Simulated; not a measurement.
# Timings for NiGa16N16: PBE, HSE06 and more

The system is a supercell of composition NiGa16N16. A run at the HSE06 level (33 atoms, 1×1×1 shifted k mesh) finished in 33 s, on one NVIDIA H100 GPU and 2 threads of an AMD EPYC 7R13 (Zen 3). Every run below took under a minute.

Cell: 33 atoms, edges of 6.437, 6.437 and 10.487 Å, angles of 90°, 90° and 120°, 11.40 Å³ per atom. Single points with forces, computed with an electronic-structure code. Settings: no spin polarisation. Each run used one NVIDIA H100 GPU and 2 threads of an AMD EPYC 7R13 (Zen 3).

| Method | Basis | k mesh | Gap (eV) | Largest force (eV/Å) | Wall time |
| --- | --- | --- | --- | --- | --- |
| LDA | PAW (an earlier set), 420 eV | 1×1×1 shifted | 1.69 | 0.322 | 8.2 s |
| PBE | PAW (an earlier set), 420 eV | 2×2×2 shifted | 0.62 | 0.264 | 13 s |
| r²SCAN | PAW (an earlier set), 500 eV | 1×1×1 shifted | 1.87 | 0.331 | 8.0 s |
| HSE06 | PAW (an earlier set), 420 eV | 1×1×1 shifted | 3.13 | 0.475 | 33 s |

No ratio to PBE is drawn for r²SCAN or HSE06, since the runs differ in settings. The gap is 1.44 eV wider with HSE06 than with LDA. At one k point in this cell, the results of HSE06 may be off.

Each time is the wall time of a single run on a host shared with other jobs, which makes it rough. Other jobs may have used the GPU too. The times of the program are those of a development build of December 2026. Gaps lie between the cell's highest filled and lowest empty level on the k mesh. The 1×1×1 mesh is coarse, and a denser one would cost more. The results hold for the settings shown, and need not be converged.
